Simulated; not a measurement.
# Timings for SiH4OClF: PBE, CCSD(T) and more

SiH4OClF has 8 atoms, and is taken here as neutral and with spin multiplicity 1. A run at the CCSD(T)/def2-TZVPP level (202 basis functions) took 40 s, on 4 threads of an Arm Neoverse V2. Every run below took under a minute.

Neighbour distances include: Si–Cl 2.24 Å, Si–F 1.65 Å, Si–O 1.89 Å, Si–H 1.47 Å. The geometry need not be a minimum. Single points, run with an electronic-structure code. Each run used 4 threads of an Arm Neoverse V2.

| Method | Basis | Energy (hartree) | Correlation energy (hartree) | HOMO–LUMO gap (eV) | Wall time | Notes |
| --- | --- | --- | --- | --- | --- | --- |
| LDA | def2-TZVPP (202 functions) | −923.52239 | – | – | 0.70 s |  |
| PBE-D4 | def2-TZVPP (202 functions) | −926.84996 | – | – | 1.1 s |  |
| B97M-V | def2-TZVPP (202 functions) | −927.10960 | – | – | 4.0 s |  |
| r²SCAN-D4 | def2-TZVPP (202 functions) | −927.23192 | – | – | 2.2 s |  |
| HF | STO-3G (32 functions) | −914.39538 | – | – | 0.10 s |  |
| B3LYP-D4 | def2-TZVPP (202 functions) | −927.41216 | – | – | 1.4 s |  |
| PBE0-D4 | def2-TZVPP (202 functions) | −926.91737 | – | 7.58 | 1.4 s |  |
| ωB97M-V | def2-TZVPP (202 functions) | −927.26887 | – | – | 4.5 s |  |
| B2PLYP | def2-TZVPP (202 functions) | −927.01224 | – | – | 3.2 s | 12 frozen orbitals |
| MP2 | def2-QZVPP (374 functions) | −926.20074 | −0.91181 | – | 9.0 s | 12 frozen orbitals |
| RPA@PBE | def2-TZVPP (202 functions) | −926.53274 | −1.33020 | – | 2.5 s | 12 frozen orbitals |
| CCSD(T) | def2-TZVPP (202 functions) | −926.15507 | −0.89701 | – | 40 s | 12 frozen orbitals |

With matching settings and hardware, B2PLYP/def2-TZVPP took about 2.9 times as long as PBE-D4/def2-TZVPP, RPA@PBE/def2-TZVPP about 2.3 times and CCSD(T)/def2-TZVPP about 36 times. No ratio to PBE-D4/def2-TZVPP is drawn for MP2/def2-QZVPP, since the runs differ in settings.

The CCSD(T)/def2-TZVPP run was launched with `dft run in.yaml --threads 4 --pin off --events-out ev --progress --plain --max-ram 9574MiB`.

Each time is the wall time of a single run on a host shared with other jobs, which makes it rough. The times of the program are those of a development build of December 2026. Unless noted, its times include a search for a lower state from other starts. Results belong to these settings; their convergence is not shown here.
